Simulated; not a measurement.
# What PBE and HSE06 cost for In15AlP16

The system is a supercell of composition In15AlP16. A run at the HSE06 level (32 atoms, 1×1×1 shifted k mesh) needed 52 s, on 8 threads of an Arm Neoverse V2, building on an earlier run.

Cell: 32 atoms, edges of 10.233 Å, angles of 109.5°, 25.78 Å³ per atom. Single points with forces, run with an electronic-structure code. Settings: a 1×1×1 shifted k mesh; no spin polarisation. Each one ran with 8 threads of an Arm Neoverse V2.

| Method | Basis | Gap (eV) | Largest force (eV/Å) | Wall time | Notes |
| --- | --- | --- | --- | --- | --- |
| LDA | PAW (an earlier set), 420 eV | 2.01 | 0.126 | 4.6 s |  |
| PBE | PAW (an earlier set), 550 eV | 2.19 | 0.001 | 6.3 s |  |
| r²SCAN | PAW (an earlier set), 500 eV | 2.57 | 0.046 | 8.0 s |  |
| HSE06 | PAW (an earlier set), 420 eV | – | 0.085 | 52 s | started from an earlier run; also populations and analysis of states |

No ratio to PBE is drawn for r²SCAN or HSE06, since the runs differ in settings. At one k point in this cell, the results of HSE06 may be off.

The HSE06 run was launched with `dft run input.yaml --threads 8 --pin off --max-ram 19783MiB --backend cpu --events-out ev --progress --plain --runs-dir out`.

Times are wall-clock times, each measured once on a shared host, where other jobs can slow it. The program was a development build of December 2026, and later builds may differ in speed. Gaps lie between the cell's highest filled and lowest empty level on the k mesh. The 1×1×1 mesh is coarse, and a denser one would cost more. The results hold for the settings shown, and need not be converged.
